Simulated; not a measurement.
# C4H12ClNbO4 at 8 levels of theory: results, times and hardware

C4H12ClNbO4 has 22 atoms, and is taken here as neutral and with spin multiplicity 1. A run at the CCSD(T)/def2-TZVPP level needed 84 s, on one NVIDIA H100 GPU and 4 threads of an AMD EPYC 7R13 (Zen 3).

Neighbour distances: Nb–Cl 2.40 Å, Nb–O 1.87 to 1.89 Å, C–O 1.38 to 1.40 Å, C–H 1.10 Å. Single points, run with an electronic-structure code. Settings: def2-TZVPP; core potential. Each one ran with one NVIDIA H100 GPU and 4 threads of an AMD EPYC 7R13 (Zen 3).

| Method | Energy (hartree) | Dipole (D) | Wall time | Notes |
| --- | --- | --- | --- | --- |
| PBE-D4 | −977.49096 | 2.19 | 5.2 s | also forces |
| r²SCAN-D4 | −977.94000 | 2.26 | 4.7 s | also forces |
| B3LYP-D4 | −978.24332 | 2.18 | 5.1 s | also forces |
| PBE0-D4 | −977.49474 | 2.20 | 4.5 s | also forces |
| ωB97M-V | −977.86332 | 2.22 | 9.3 s | also forces |
| PBE-QIDH | −977.27416 | – | 4.8 s |  |
| MP2 | −976.51022 | – | 4.7 s |  |
| CCSD(T) | −976.65347 | – | 84 s |  |

No ratio to PBE-D4 is drawn for the higher levels, because of different settings or a GPU on a shared host.

Times are wall-clock times, each measured once on a shared host, where other jobs can slow it. Other jobs may have used the GPU too. The program was a development build of December 2026, and later builds may differ in speed. Unless noted, its times include a search for a lower state from other starts. Results belong to these settings; their convergence is not shown here.
